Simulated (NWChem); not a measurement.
Timings for CH2NSeSi: HF and PBE0

CH2NSeSi (SMILES N#C[SiH2][Se]) has 6 atoms, and is taken here as neutral and with spin multiplicity 2. A run at the PBE0/def2-SVP level (88 basis functions) finished in 40 s in NWChem, on 1 thread of an Intel Xeon 6975P-C (Granite Rapids). Every run below took under five minutes.

Neighbour distances: Si–Se 2.25 Å, Si–C 1.87 Å, C–N 1.14 Å, Si–H 1.46 Å. Single points with forces, run with NWChem 7.3.0. Settings: def2-SVP (88 functions); unrestricted. Each run used 1 thread of an Intel Xeon 6975P-C (Granite Rapids).

Method  Energy (hartree)  Dipole (D)  Wall time
HF      −2781.80994       –           70 s
PBE0    −2784.10918       3.35        40 s

No cost ratio is given, since the runs differ in settings.

The PBE0 run was launched with:
    nwchem job.nw > job.out

Each time is the wall time of a single run on a shared host, where other jobs can slow it. Results belong to these settings; their convergence is not shown here.
